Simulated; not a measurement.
# Timings for C2H6Ag: PBE, CCSD(T) and more

C2H6Ag has 9 atoms, and is taken here with a charge of +1 and with spin multiplicity 1. A run at the CCSD(T)/def2-TZVPPD level (232 basis functions) needed 2.5 min, on 4 threads of an Arm Neoverse V1. Every run below took under five minutes.

Neighbour distances: Ag–C 2.49 Å, C–C 1.52 Å, Ag–H 2.12 Å, C–H 1.09 to 1.12 Å. Single points, computed with an electronic-structure code. Settings: core potential. Each run used 4 threads of an Arm Neoverse V1.

| Method | Basis | Energy (hartree) | Correlation energy (hartree) | Wall time | Notes |
| --- | --- | --- | --- | --- | --- |
| PBE-D4 | def2-TZVPPD (232 functions) | −226.46213 | – | 2.2 s |  |
| revPBE-D4 | def2-TZVPPD (232 functions) | −226.61829 | – | 1.8 s |  |
| B97M-V | def2-TZVPPD (232 functions) | −226.56265 | – | 8.0 s |  |
| r²SCAN-D4 | def2-TZVPPD (232 functions) | −226.56438 | – | 4.0 s |  |
| B3LYP-D4 | def2-TZVPPD (232 functions) | −226.63819 | – | 3.1 s |  |
| HSE06-D4 | def2-TZVPPD (232 functions) | −226.46286 | – | 2.5 s |  |
| ωB97M-V | def2-TZVPPD (232 functions) | −226.45242 | – | 9.0 s |  |
| B2PLYP | def2-TZVPPD (232 functions) | −226.40729 | – | 5.5 s | 2 frozen orbitals |
| MP2 | def2-QZVPPD (412 functions) | −226.26255 | −1.10489 | 26 s | 2 frozen orbitals |
| CCSD(T) | def2-TZVPPD (232 functions) | −226.19207 | −1.03968 | 2.5 min | 2 frozen orbitals |

With matching settings and hardware, ωB97M-V/def2-TZVPPD took about 4.1 times as long as PBE-D4/def2-TZVPPD, B2PLYP/def2-TZVPPD about 2.5 times and CCSD(T)/def2-TZVPPD about 69 times. No ratio to PBE-D4/def2-TZVPPD is drawn for MP2/def2-QZVPPD, since the runs differ in settings.

The CCSD(T)/def2-TZVPPD run was launched with `dft run in.yaml --threads 4 --pin off --events-out ev --progress --plain --max-ram 9574MiB`.

Each time is the wall time of a single run on a shared host, where other jobs can slow it. The times of the program are those of a development build of December 2026. Unless noted, its times include a search for a lower state from other starts. The results hold for the settings shown, and need not be converged.
